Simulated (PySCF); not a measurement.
# Timings for C5H8F3P: LC-ωPBE and PBE0

C5H8F3P (SMILES C=C(C)P(C)C(F)(F)F) has 17 atoms, and is taken here as neutral and with spin multiplicity 1. An NMR calculation at the PBE0/pcSseg-1 level (200 basis functions) needed 41 s in PySCF, on 1 thread of an Arm Neoverse V1. Every run below took under five minutes.

Neighbour distances: C–P 1.84 to 1.90 Å, C–F 1.34 to 1.35 Å, C–C 1.33 to 1.50 Å, C–H 1.08 to 1.09 Å. NMR calculations with field gradients, computed with PySCF 2.14.0 (with in-house routines). Settings: density fitting. Each one ran with 1 thread of an Arm Neoverse V1.
- LC-ωPBE (6-31++G**, 214 functions): 74 s; mean C shielding 115.2 ppm, mean H shielding 29.11 ppm, HOMO–LUMO gap 10.79 eV
- PBE0 (pcSseg-1, 200 functions; also fields on a grid): 41 s; mean C shielding 95.2 ppm, mean H shielding 28.86 ppm, HOMO–LUMO gap 6.84 eV

No ratio is drawn from the two times, since the runs differ in settings.

Each time is the wall time of a single run on a host shared with other jobs, which makes it rough. Results belong to these settings; their convergence is not shown here.
